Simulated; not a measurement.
# C7H6Cl2: results and run times by method

C7H6Cl2 (SMILES ClC1=CC=CC(Cl)C=C1) has 15 atoms, and is taken here as neutral and with spin multiplicity 1. A run at the CCSD(T)/def2-SVP level (164 basis functions) finished in 48 s, on 4 threads of an Arm Neoverse V2. Every run below took under a minute.

Neighbour distances: C–Cl 1.74 to 1.84 Å, C–C 1.35 to 1.49 Å, C–H 1.09 to 1.10 Å. Single points, computed with an electronic-structure code. Hardware for each run: 4 threads of an Arm Neoverse V2.
- MP2 (def2-TZVPP, 385 functions; 17 frozen orbitals): 15 s; energy −1189.12563 hartree, correlation energy −1.49492 hartree
- CCSD(T) (def2-SVP, 164 functions; 17 frozen orbitals): 48 s; energy −1188.32684 hartree, correlation energy −1.30659 hartree

No cost ratio is given, since the runs differ in settings.

Another geometry was used too. Neighbour distances: C–Cl 1.74 to 1.83 Å, C–C 1.34 to 1.49 Å, C–H 1.08 to 1.09 Å. Single point, run with an electronic-structure code. Settings: def2-SVP (164 functions); no search from other starts. r²SCAN-D4 took 2.4 s on 4 threads of an Arm Neoverse V2. Result: energy −1190.00730 hartree.

The CCSD(T)/def2-SVP run was launched with `dft run input.yaml --threads 4 --pin off --max-ram 7830MiB --events-out events.jsonl --progress --plain --runs-dir runs`.

Each time is the wall time of a single run on a shared host, where other jobs can slow it. The program was a development build of December 2026, and later builds may differ in speed. Unless noted, its times include a search for a lower state from other starts. The results hold for the settings shown, and need not be converged.
